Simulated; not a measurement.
# How long does CCSD(T) take for GeSbH7?

GeSbH7 (SMILES [GeH4].[SbH3]) has 9 atoms, and is taken here as neutral and with spin multiplicity 1. A run at the CCSD(T)/def2-TZVPPD level (229 basis functions) took 2.1 min, on 4 threads of an AMD EPYC 7R43 (Zen 3). Every run below took under five minutes.

Neighbour distances: Sb–H 1.71 Å, Ge–H 1.53 to 1.54 Å. No bond of normal length joins GeH4 and SbH3, which come within 3.36 Å. Single points, run with an electronic-structure code. Settings: core potential. Each run used 4 threads of an AMD EPYC 7R43 (Zen 3).

| Method | Basis | Energy (hartree) | Correlation energy (hartree) | HOMO–LUMO gap (eV) | Wall time | Notes |
| --- | --- | --- | --- | --- | --- | --- |
| PBE-D4 | def2-TZVPPD (229 functions) | −2321.08024 | – | – | 1.7 s |  |
| revPBE-D4 | def2-TZVPPD (229 functions) | −2321.31728 | – | – | 1.7 s |  |
| B97M-V | def2-TZVPPD (229 functions) | −2321.03651 | – | – | 7.0 s |  |
| r²SCAN-D4 | def2-TZVPPD (229 functions) | −2321.49702 | – | – | 3.3 s |  |
| HSE06-D4 | def2-TZVPPD (229 functions) | −2321.15188 | – | – | 3.1 s |  |
| PBE0-D4 | def2-TZVPPD (229 functions) | −2321.15492 | – | 7.22 | 2.7 s |  |
| ωB97M-V | def2-TZVPPD (229 functions) | −2321.22880 | – | – | 8.0 s |  |
| B2PLYP | def2-TZVPPD (229 functions) | −2320.82783 | – | – | 5.5 s | 13 frozen orbitals |
| MP2 | def2-QZVPPD (414 functions) | −2319.85853 | −1.15580 | – | 14 s | 13 frozen orbitals |
| CCSD(T) | def2-TZVPPD (229 functions) | −2319.36247 | −0.70392 | – | 2.1 min | 13 frozen orbitals |

On like hardware and at like settings, ωB97M-V/def2-TZVPPD took about 4.7 times as long as PBE-D4/def2-TZVPPD, B2PLYP/def2-TZVPPD about 3.2 times and CCSD(T)/def2-TZVPPD about 75 times. No ratio to PBE-D4/def2-TZVPPD is drawn for MP2/def2-QZVPPD, since the runs differ in settings.

The CCSD(T)/def2-TZVPPD run was launched with `dft run in.yaml --threads 4 --pin off --events-out ev --progress --plain --max-ram 9574MiB`.

Each time is the wall time of a single run on a shared host, where other jobs can slow it. The times of the program are those of a development build of December 2026. Unless noted, its times include a search for a lower state from other starts. Results belong to these settings; their convergence is not shown here.
